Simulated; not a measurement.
# LiAlSeO: results and run times by method

LiAlSeO (SMILES [Li][O][Al+][Se-]) has 4 atoms, and is taken here as neutral and with spin multiplicity 3, which need not be its ground state. A run at the PBE0/def2-TZVPD level (157 basis functions) finished in 16 s, on 2 threads of an AMD EPYC 7R43 (Zen 3).

Neighbour distances: Al–Se 2.46 Å, Al–O 1.63 Å, Li–O 1.61 Å. Single points, computed with an electronic-structure code. Settings: unrestricted. Each one ran with 2 threads of an AMD EPYC 7R43 (Zen 3).

| Method | Basis | Energy (hartree) | Wall time | Notes |
| --- | --- | --- | --- | --- |
| r²SCAN-D4 | def2-SVP (73 functions) | −2726.26945 | 41 s | no search from other starts |
| HF | STO-3G (37 functions) | −2693.78622 | 6.9 s |  |

No ratio is drawn from the two times, since the runs differ in settings.

Another geometry was used too. Neighbour distances: Al–Se 2.14 Å, Al–O 1.64 Å, Li–O 1.64 Å. Single point, computed with an electronic-structure code. Settings: def2-TZVPD (157 functions); unrestricted. PBE0 took 16 s on 2 threads of an AMD EPYC 7R43 (Zen 3). Result: energy −2726.30423 hartree.

The PBE0/def2-TZVPD run was launched with `dft run input.yaml --threads 2 --pin off --max-ram 4350MiB --events-out events.jsonl --progress --plain --runs-dir runs`.

Each time is the wall time of a single run on a host shared with other jobs, which makes it rough. The times of the program are those of a development build of December 2026. Unless noted, its times include a search for a lower state from other starts. The results hold for the settings shown, and need not be converged.
